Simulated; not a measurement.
# Timings for C2H5BSi: PBE, CCSD(T) and more

C2H5BSi has 9 atoms, and is taken here as neutral and with spin multiplicity 1. A run at the CCSD(T)/def2-TZVPP level (205 basis functions) finished in 51 s, on 2 threads of an Arm Neoverse V1. Every run below took under a minute.

Neighbour distances include: Si–C 1.91 to 1.94 Å, B–Si 2.09 Å, C–C 1.42 Å, B–C 1.36 Å. Single points, computed with an electronic-structure code. Settings: def2-TZVPP (205 functions). Hardware for each run: 2 threads of an Arm Neoverse V1.
- PBE-D4: 2.3 s; energy −393.23563 hartree
- r²SCAN-D4: 4.8 s; energy −393.43915 hartree
- B3LYP-D4: 2.8 s; energy −393.56623 hartree
- PBE0-D4: 2.9 s; energy −393.27781 hartree, HOMO–LUMO gap 6.09 eV
- ωB97M-V: 9.5 s; energy −393.45211 hartree
- CCSD(T) (8 frozen orbitals): 51 s; energy −392.83201 hartree, correlation energy −0.61508 hartree

On like hardware and at like settings, r²SCAN-D4 took about 2.1 times as long as PBE-D4, ωB97M-V about 4.1 times and CCSD(T) about 22 times.

The CCSD(T) run was launched with `dft run in.yaml --threads 2 --pin off --events-out ev --progress --plain --max-ram 4352MiB`.

Times are wall-clock times, each measured once on a host shared with other jobs, which makes it rough. The times of the program are those of a development build of December 2026. Unless noted, its times include a search for a lower state from other starts. The results hold for the settings shown, and need not be converged.
